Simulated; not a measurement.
# How long does BHLYP take for AlNH4O?

AlNH4O has 7 atoms, and is taken here as neutral and with spin multiplicity 1. A geometry optimisation at the BHLYP-D4/6-31G* level (57 basis functions) needed 18 s, on 1 thread of an Arm Neoverse V2.

Neighbour distances at the start: Al–O 1.71 Å, O–H 0.96 Å, N–H 1.01 to 1.03 Å. No bond of normal length joins AlHO and NH3, which come within 2.77 Å. Geometry optimisation, computed with an electronic-structure code. Settings: 6-31G* (57 functions). BHLYP-D4 took 18 s on 1 thread of an Arm Neoverse V2. Result: energy −374.75971 hartree, dipole 6.19 D.

Neighbour distances at the start: Al–O 1.69 Å, O–H 0.95 Å, N–H 1.02 to 1.04 Å. No bond of normal length joins AlHO and NH3, which come within 2.77 Å. Geometry optimisation, computed with an electronic-structure code. Settings: def2-SVP (66 functions). r²SCAN-D4 took 14 s on 1 thread of an Intel Xeon 6975P-C (Granite Rapids). Result: energy −374.57185 hartree, dipole 5.89 D.

The BHLYP-D4/6-31G* run was launched with `dft run input.yaml --threads 1 --pin off --max-ram 2048MiB --backend cpu --events-out ev --progress --plain --runs-dir out`.

Each time is the wall time of a single run on a shared host, where other jobs can slow it. The program was a development build of December 2026, and later builds may differ in speed. Unless noted, its times include a search for a lower state from other starts. Results belong to these settings; their convergence is not shown here.
